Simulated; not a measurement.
CH8AlGaSi: results and run times by method

CH8AlGaSi has 12 atoms, and is taken here with a charge of −1 and with spin multiplicity 2. A run at the MP2/def2-TZVPD level (249 basis functions) needed 81 s, on 4 threads of an Arm Neoverse N1. Every run below took under five minutes.

Neighbour distances include: Ga–Al 2.65 Å, Ga–C 1.93 Å, Si–C 1.85 Å, Al–C 1.99 Å. Single points, computed with an electronic-structure code. Each one ran with 4 threads of an Arm Neoverse N1.

Method         Basis                       Energy (hartree)  Correlation energy (hartree)  Wall time  Notes
PBEsol-D3(BJ)  cc-pVDZ (117 functions)     −2496.31186       –                             18 s       unrestricted; also forces
MP2            def2-TZVPD (249 functions)  −2497.24795       −0.63600                      81 s       20 frozen orbitals; restricted open-shell

No cost ratio is given, since the runs differ in settings.

The MP2/def2-TZVPD run was launched with:
    dft run in.yaml --threads 4 --pin off --events-out ev --progress --plain --max-ram 10444MiB

Each time is the wall time of a single run on a shared host, where other jobs can slow it. The times of the program are those of a development build of December 2026. Unless noted, its times include a search for a lower state from other starts. Results belong to these settings; their convergence is not shown here.
